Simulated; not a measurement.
C6H7N2O: results and run times by method

C6H7N2O (SMILES C=Cn1cc[n+](C=O)c1) has 16 atoms, and is taken here with a charge of +1 and with spin multiplicity 1. A run at the CCSD(T)/def2-SVP level (161 basis functions) needed 30 s, on 4 threads of an Intel Xeon Platinum 8375C (Ice Lake). Every run below took under a minute.

Neighbour distances: C–O 1.19 Å, C–N 1.34 to 1.46 Å, C–C 1.33 to 1.36 Å, C–H 1.09 to 1.11 Å. Single points, computed with an electronic-structure code. Hardware for each run: 4 threads of an Intel Xeon Platinum 8375C (Ice Lake).

Method   Basis                       Energy (hartree)  Correlation energy (hartree)  Wall time  Notes
MP2      def2-TZVPP (377 functions)  −416.50564        −1.55627                      9.3 s      9 frozen orbitals
CCSD(T)  def2-SVP (161 functions)    −415.86129        −1.37863                      30 s       9 frozen orbitals

No ratio is drawn from the two times, since the runs differ in settings.

Another geometry was used too. Neighbour distances: C–O 1.18 Å, C–N 1.33 to 1.43 Å, C–C 1.32 to 1.36 Å, C–H 1.07 to 1.10 Å. Single point, computed with an electronic-structure code. Settings: def2-SVP (161 functions); no search from other starts. r²SCAN-D4 took 1.3 s on 4 threads of an Intel Xeon Platinum 8375C (Ice Lake). Result: energy −416.76335 hartree.

The CCSD(T)/def2-SVP run was launched with:
    dft run input.yaml --threads 4 --pin off --max-ram 7830MiB --events-out events.jsonl --progress --plain --runs-dir runs

Each time is the wall time of a single run on a host shared with other jobs, which makes it rough. The times of the program are those of a development build of December 2026. Unless noted, its times include a search for a lower state from other starts. The results hold for the settings shown, and need not be converged.
